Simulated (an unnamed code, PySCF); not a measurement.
# What PBE and full CI cost for C2HN

C2HN (SMILES [CH]C#N) has 4 atoms, and is taken here as neutral and with spin multiplicity 1. A run at the full CI/STO-3G level (16 basis functions) finished in 35 s in the unnamed code, on 1 thread of an Arm Neoverse V1.

Neighbour distances: C–N 1.20 Å, C–C 1.27 Å, C–H 1.05 Å. Single points, run with the unnamed code. Settings: STO-3G (16 functions). Hardware for each run: 1 thread of an Arm Neoverse V1.

| Method | Energy (hartree) | Correlation energy (hartree) | Wall time | Notes |
| --- | --- | --- | --- | --- |
| PBE | −129.50475 | – | 2.2 s |  |
| revPBE | −129.64652 | – | 2.1 s |  |
| r²SCAN | −129.60133 | – | 6.9 s |  |
| HF | −128.90188 | – | 0.14 s |  |
| BHLYP | −129.58423 | – | 1.9 s |  |
| CAM-B3LYP | −129.57435 | – | 1.7 s |  |
| HSE06 | −129.50842 | – | 2.8 s |  |
| B2PLYP | −129.46839 | – | 2.1 s | 3 frozen orbitals |
| MP2 | −129.06748 | −0.16560 | 0.20 s | 3 frozen orbitals |
| CCSD(T) | −129.11307 | −0.21119 | 0.22 s | 3 frozen orbitals |
| full CI | −129.12059 | – | 35 s | 3 frozen orbitals |

No ratio to PBE is drawn for the higher levels, because of different settings or searches for a lower state. MP2 gives 78 % of the correlation energy of CCSD(T).

Neighbour distances: C–N 1.20 Å, C–C 1.27 Å, C–H 1.05 Å. Single points, run with PySCF 2.14.0. Settings: STO-6G (16 functions).

| Method | Energy (hartree) | Correlation energy (hartree) | HOMO–LUMO gap (eV) | Dipole (D) | Notes |
| --- | --- | --- | --- | --- | --- |
| PBE0 | −130.79453 | – | 1.91 | 2.78 |  |
| B2PLYP | −130.74995 | – | – | – | 3 frozen orbitals |
| MP2 | −130.34043 | −0.16694 | – | – | 3 frozen orbitals |
| CISD | −130.35539 | −0.18189 | – | – | 3 frozen orbitals |
| CCSD(T) | −130.38696 | −0.21347 | – | – | 3 frozen orbitals |
| CCSDT(Q) | −130.39546 | −0.22196 | – | – | 3 frozen orbitals |

No ratio to PBE0 is drawn for the higher levels, because of different hardware or a very short run. CCSDT(Q) lies 8.50 millihartree below CCSD(T).

The full CI/STO-3G run was launched with `dft run in.yaml --threads 1 --pin off --max-ram 2610MiB --events-out events.jsonl --progress --plain --runs-dir runs`.

Each time is the wall time of a single run on a shared host, where other jobs can slow it. The unnamed code was a development build of December 2026, and later builds may differ in speed. Unless noted, its times include a search for a lower state from other starts. The results hold for the settings shown, and need not be converged.
